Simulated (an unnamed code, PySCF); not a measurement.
C4H12N2Si at 4 levels of theory: results, times and hardware

C4H12N2Si (SMILES NCC1CCN[SiH2]1) has 19 atoms, and is taken here as neutral and with spin multiplicity 1. A run at the CCSD(T)/def2-SVP level (162 basis functions) needed 60 s in the unnamed code, on 4 threads of an Arm Neoverse V1.

Neighbour distances include: Si–N 1.74 Å, Si–C 1.90 Å, C–N 1.46 Å, C–C 1.54 to 1.55 Å. Single points, computed with the unnamed code. Each run used 4 threads of an Arm Neoverse V1.

Method   Basis                       Energy (hartree)  Correlation energy (hartree)  Wall time  Notes
MP2      def2-TZVPP (396 functions)  −557.65123        −1.23632                      15 s       11 frozen orbitals
CCSD(T)  def2-SVP (162 functions)    −557.12707        −1.11542                      60 s       11 frozen orbitals

No cost ratio is given, since the runs differ in settings.

Another geometry was used too. Neighbour distances include: Si–N 1.73 Å, Si–C 1.90 Å, C–N 1.45 Å, C–C 1.53 to 1.54 Å. TDDFT calculation with polarisability, computed with PySCF 2.14.0 (with in-house routines). Settings: def2-SVPD (240 functions); density fitting; continuum solvent, chloroform; CAM-B3LYP (6 singlets). Result: lowest singlet excitation 5.92 eV, HOMO–LUMO gap 9.19 eV.

Another geometry was used too. Neighbour distances include: Si–N 1.71 Å, Si–C 1.91 Å, C–N 1.45 to 1.46 Å, C–C 1.52 to 1.53 Å. Single point, computed with the unnamed code. Settings: def2-SVP (162 functions); no search from other starts. r²SCAN-D4 took 3.3 s on 4 threads of an Arm Neoverse V1. Result: energy −558.17729 hartree.

The CCSD(T)/def2-SVP run was launched with:
    dft run input.yaml --threads 4 --pin off --max-ram 7830MiB --events-out events.jsonl --progress --plain --runs-dir runs

Each time is the wall time of a single run on a shared host, where other jobs can slow it. The times of the unnamed code are those of a development build of December 2026. Unless noted, its times include a search for a lower state from other starts. Results belong to these settings; their convergence is not shown here.
